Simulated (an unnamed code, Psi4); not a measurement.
# The cost of calculations on AsH2

AsH2 has 3 atoms, and is taken here as neutral and with spin multiplicity 2. A run at the full CI/aug-cc-pVDZ level (54 basis functions) finished in 22 s in the unnamed code, on one NVIDIA H100 GPU and 5 threads of an AMD EPYC 7R13 (Zen 3). Every run below took under five minutes.

Neighbour distances: As–H 1.53 Å. The geometry need not be a minimum. Single points, run with the unnamed code.

| Method | Basis | Energy (hartree) | Correlation energy (hartree) | Wall time | Hardware | Notes |
| --- | --- | --- | --- | --- | --- | --- |
| PBE | aug-cc-pVDZ (54 functions) | −2236.66489 | – | 0.79 s | 1 thread, AMD EPYC 7R13 (Zen 3) | unrestricted |
| r²SCAN | aug-cc-pVDZ (54 functions) | −2236.99582 | – | 1.7 s | 1 thread, AMD EPYC 7R13 (Zen 3) | unrestricted |
| HF | aug-cc-pVDZ (54 functions) | −2235.31282 | – | 0.54 s | 1 thread, AMD EPYC 7R13 (Zen 3) | unrestricted |
| B3LYP | aug-cc-pVDZ (54 functions) | −2237.05406 | – | 1.2 s | 1 thread, AMD EPYC 7R13 (Zen 3) | unrestricted |
| PBE0 | aug-cc-pVDZ (54 functions) | −2236.73369 | – | 1.2 s | 1 thread, AMD EPYC 7R13 (Zen 3) | unrestricted |
| ωB97M-V | aug-cc-pVDZ (54 functions) | −2236.87324 | – | 3.7 s | 1 thread, AMD EPYC 7R13 (Zen 3) | unrestricted |
| B2PLYP | aug-cc-pVDZ (54 functions) | −2236.58444 | – | 1.5 s | 1 thread, AMD EPYC 7R13 (Zen 3) | 14 frozen orbitals; unrestricted |
| MP2 | def2-TZVP (60 functions) | −2235.46217 | −0.12012 | 2.0 s | 1 thread, Arm Neoverse V2 | 14 frozen orbitals; unrestricted; also forces |
| RPA@PBE | aug-cc-pVDZ (54 functions) | −2235.51063 | −0.21481 | 1.0 s | 1 thread, AMD EPYC 7R13 (Zen 3) | 14 frozen orbitals; unrestricted |
| MRCISD+Q(3,3) | cc-pVDZ (37 functions) | −2235.43728 | – | 1.1 s | 1 thread, Arm Neoverse V2 | frozen core; restricted open-shell |
| CCSD(T) | aug-cc-pVDZ (54 functions) | −2235.44504 | −0.13223 | 2.0 s | 1 thread, AMD EPYC 7R13 (Zen 3) | 14 frozen orbitals; unrestricted |
| CCSD(T) | cc-pVTZ (71 functions) | −2235.53975 | −0.15482 | 7.5 s | 1 thread, Intel Xeon Platinum 8259CL (Cascade Lake) | 14 frozen orbitals; unrestricted; also forces |
| CCSDT | def2-SVP (42 functions) | −2235.18958 | −0.12709 | 18 s | 1 thread, Intel Xeon Platinum 8259CL (Cascade Lake) | 14 frozen orbitals; unrestricted; no search from other starts; also forces |
| CCSDT(Q) | aug-cc-pVDZ (54 functions) | −2235.44584 | −0.13302 | 17 s | 1 thread, AMD EPYC 7R13 (Zen 3) | 14 frozen orbitals; unrestricted |
| CCSDTQ | aug-cc-pVDZ (54 functions) | −2235.44585 | −0.13304 | 9.5 s | 1 × NVIDIA H100 + 5 threads, AMD EPYC 7R13 (Zen 3) | 14 frozen orbitals; unrestricted |
| full CI | aug-cc-pVDZ (54 functions) | −2235.44575 | – | 22 s | 1 × NVIDIA H100 + 5 threads, AMD EPYC 7R13 (Zen 3) | 14 frozen orbitals; restricted open-shell |

No ratio to PBE/aug-cc-pVDZ is drawn for the higher levels, because of different hardware or settings or searches for a lower state. CCSDTQ/aug-cc-pVDZ lies 0.81 millihartree below CCSD(T)/aug-cc-pVDZ.

Another geometry was used too. Neighbour distances: As–H 1.54 Å. Single points, computed with the unnamed code. Settings: aug-cc-pVTZ (105 functions); unrestricted. Each one ran with one NVIDIA H100 GPU and 2 threads of an AMD EPYC 7R13 (Zen 3).

| Method | Energy (hartree) | Correlation energy (hartree) | Wall time | Notes |
| --- | --- | --- | --- | --- |
| PBE | −2236.73596 | – | 12 s |  |
| B97M-V | −2236.66373 | – | 14 s |  |
| PBE0 | −2236.80393 | – | 10 s |  |
| B2PLYP | −2236.66347 | – | 12 s | 14 frozen orbitals |
| RPA@PBE | −2235.63126 | −0.26720 | 17 s | 14 frozen orbitals |
| CCSD(T) | −2235.54297 | −0.15808 | 20 s | 14 frozen orbitals |

No ratio to PBE is drawn for the higher levels, because of searches for a lower state.

Neighbour distances at the start: As–H 1.53 Å. Geometry optimisations, computed with the unnamed code. Settings: unrestricted.

| Method | Basis | Energy (hartree) | Correlation energy (hartree) | Dipole (D) | Wall time | Hardware | Notes |
| --- | --- | --- | --- | --- | --- | --- | --- |
| PBE-D4 | def2-TZVPP (76 functions) | −2236.69502 | – | 0.21 | 3.2 s | 2 threads, Intel Xeon Platinum 8375C (Ice Lake) |  |
| r²SCAN-D4 | def2-TZVPP (76 functions) | −2237.02654 | – | 0.32 | 5.0 s | 2 threads, Intel Xeon Platinum 8375C (Ice Lake) |  |
| B3LYP-D4 | def2-TZVPP (76 functions) | −2237.08505 | – | 0.19 | 3.5 s | 2 threads, Intel Xeon Platinum 8375C (Ice Lake) |  |
| B2PLYP | def2-TZVPP (76 functions) | −2236.66078 | – | – | 9.9 s | 2 threads, Intel Xeon Platinum 8375C (Ice Lake) | 9 frozen orbitals |
| MP2 | def2-TZVPP (76 functions) | −2235.59608 | −0.25354 | – | 15 s | 1 thread, Arm Neoverse N1 | 9 frozen orbitals |
| CCSD(T) | cc-pV(T+d)Z | −2235.61092 | −0.22584 | – | 54 s | 4 threads, Arm Neoverse N1 | 9 frozen orbitals |

No ratio to PBE-D4/def2-TZVPP is drawn for the higher levels, because of different hardware or settings or possibly different numbers of steps.

Neighbour distances: As–H 1.53 Å. Single points, computed with Psi4 1.11. Settings: cc-pVTZ (71 functions); unrestricted. Hardware for each run: 1 thread of an Intel Xeon at 2.5 GHz (Skylake/Cascade Lake).

| Method | Energy (hartree) | Correlation energy (hartree) | Dipole (D) | Notes |
| --- | --- | --- | --- | --- |
| SVWN5 | −2233.77145 | – | 0.38 | also forces |
| TPSS | −2237.03446 | – | 0.29 | also forces |
| HF | −2235.38493 | – | 0.35 |  |
| B3LYP | −2237.12583 | – | 0.24 | also forces |
| DSD-PBEP86 | −2236.22381 | – | – | 9 frozen orbitals; density fitting for correlation |
| MP2 | −2235.58200 | −0.19706 | – | 9 frozen orbitals |
| MP3 | −2235.59721 | −0.21228 | – | 9 frozen orbitals |
| CCSD(T) | −2235.61083 | −0.22590 | – | 9 frozen orbitals |

MP2 gives 87 % of the correlation energy of CCSD(T).

The full CI/aug-cc-pVDZ run was launched with `dft run in.yaml --threads 5 --pin off --events-out ev --progress --plain --max-ram 82944MiB --backend cuda --devices 0, --max-vram 75GiB`.

Times are wall-clock times, each measured once on a shared host, where other jobs can slow it. Other jobs may have used the GPU too. The unnamed code was a development build of December 2026, and later builds may differ in speed. Unless noted, its times include a search for a lower state from other starts. Results belong to these settings; their convergence is not shown here.
